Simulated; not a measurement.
The cost of calculations on Si3H5Cl

Si3H5Cl has 9 atoms, and is taken here with a charge of +1 and with spin multiplicity 2. A run at the HSE06-D3(BJ)/cc-pVTZ level (206 basis functions) needed 35 s, on 2 threads of an Arm Neoverse V2. Every run below took under a minute.

Neighbour distances: Si–Cl 2.06 Å, Si–Si 2.32 to 2.35 Å, Si–H 1.48 Å. Single points, computed with an electronic-structure code. Settings: unrestricted. Each one ran with 2 threads of an Arm Neoverse V2.

Method        Basis                       Energy (hartree)  Wall time  Notes
BHLYP         def2-mTZVP (103 functions)  −1334.24356       8.0 s      scalar-relativistic
HSE06-D3(BJ)  cc-pVTZ (206 functions)     −1330.88749       35 s       also forces

No ratio is drawn from the two times, since the runs differ in settings.

The HSE06-D3(BJ)/cc-pVTZ run was launched with:
    dft run in.yaml --threads 2 --pin off --events-out ev --progress --plain --max-ram 4352MiB

Each time is the wall time of a single run on a host shared with other jobs, which makes it rough. The program was a development build of December 2026, and later builds may differ in speed. Unless noted, its times include a search for a lower state from other starts. The results hold for the settings shown, and need not be converged.
